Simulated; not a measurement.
# What PBEsol and HSE06 cost for Ca32AsF63

The system is a supercell of composition Ca32AsF63 with a charge of −2 per cell. A run at the HSE06 level (96 atoms, 1×1×1 shifted k mesh) finished in 33 s, on one NVIDIA GB200 GPU and 8 threads of an Arm Neoverse V2.

Cell: 96 atoms, edges of 10.843 Å, angles of 90°, 13.28 Å³ per atom. Single point with forces, populations and analysis of states, run with an electronic-structure code. Settings: plane waves to 420 eV with PAW; a 1×1×1 shifted k mesh; no spin polarisation; symmetry off. HSE06 took 33 s on one NVIDIA GB200 GPU and 8 threads of an Arm Neoverse V2. Result: gap 4.47 eV, largest force 0.052 eV/Å.

Starting cell: 96 atoms, edges of 10.843 Å, angles of 90°, 13.28 Å³ per atom. Its atoms' positions may differ from those above. Relaxation of the atoms, run with an electronic-structure code. Further output: populations. Settings: plane waves to 420 eV with PAW; a 1×1×1 shifted k mesh; no spin polarisation; symmetry off. PBEsol took 17 s on one NVIDIA GB200 GPU and 8 threads of an Arm Neoverse V2. Result: gap 3.36 eV.

The HSE06 run was launched with `dft run in.yaml --threads 8 --pin off --max-ram 118750MiB --runs-dir r --events-out ev --progress --plain --backend cuda --devices 0, --max-vram 170GiB`.

Each time is the wall time of a single run on a host shared with other jobs, which makes it rough. Other jobs may have used the GPU too. The times of the program are those of a development build of December 2026. Gaps lie between the cell's highest filled and lowest empty level on the k mesh. Results belong to these settings; their convergence is not shown here.
